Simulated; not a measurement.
SiNS: results and run times by method

SiNS has 3 atoms, and is taken here as neutral and with spin multiplicity 6, which need not be its ground state. A run at the CCSDT(Q)/cc-pVTZ level (98 basis functions) took 56 s, on one NVIDIA H100 GPU and 2 threads of an AMD EPYC 7R13 (Zen 3). Every run below took under a minute.

Neighbour distances: Si–S 2.15 Å, N–S 1.58 Å. Single points, run with an electronic-structure code. Settings: cc-pVTZ (98 functions); unrestricted.

Method    Energy (hartree)  Correlation energy (hartree)  Dipole (D)  Wall time  Hardware                                            Notes
PBE       −741.84051        –                             –           4.9 s      1 × NVIDIA H100 + 2 threads, AMD EPYC 7R13 (Zen 3)
revPBE    −742.07708        –                             –           3.1 s      1 × NVIDIA H100 + 2 threads, AMD EPYC 7R13 (Zen 3)
r²SCAN    −742.14587        –                             2.23        3.0 s      1 × NVIDIA H100 + 2 threads, AMD EPYC 7R13 (Zen 3)  also forces
HF        −740.77983        –                             –           1.7 s      1 thread, AMD EPYC 7R13 (Zen 3)
B3LYP     −742.24175        –                             –           2.1 s      1 × NVIDIA H100 + 2 threads, AMD EPYC 7R13 (Zen 3)
PBE0      −741.89687        –                             2.10        1.6 s      1 × NVIDIA H100 + 2 threads, AMD EPYC 7R13 (Zen 3)  also forces
ωB97M-V   −742.14819        –                             2.14        2.8 s      1 × NVIDIA H100 + 2 threads, AMD EPYC 7R13 (Zen 3)  also forces
B2PLYP    −741.92308        –                             –           2.6 s      1 × NVIDIA H100 + 2 threads, AMD EPYC 7R13 (Zen 3)  11 frozen orbitals
RPA@PBE   −741.39184        −0.66640                      –           6.0 s      1 × NVIDIA H100 + 2 threads, AMD EPYC 7R13 (Zen 3)  11 frozen orbitals
CCSD(T)   −741.18906        −0.40921                      –           11 s       1 × NVIDIA H100 + 2 threads, AMD EPYC 7R13 (Zen 3)  11 frozen orbitals; also forces
CCSDT(Q)  −741.19262        −0.41276                      –           56 s       1 × NVIDIA H100 + 2 threads, AMD EPYC 7R13 (Zen 3)  11 frozen orbitals

No ratio to PBE is drawn for the higher levels, because of different settings or searches for a lower state. CCSDT(Q) lies 3.56 millihartree below CCSD(T).

The CCSDT(Q) run was launched with:
    dft run in.yaml --threads 2 --pin off --events-out ev --progress --plain --max-ram 16896MiB --backend cuda --devices 0, --max-vram 18GiB

Times are wall-clock times, each measured once on a shared host, where other jobs can slow it. Other jobs may have used the GPU too. The times of the program are those of a development build of December 2026. Unless noted, its times include a search for a lower state from other starts. The results hold for the settings shown, and need not be converged.
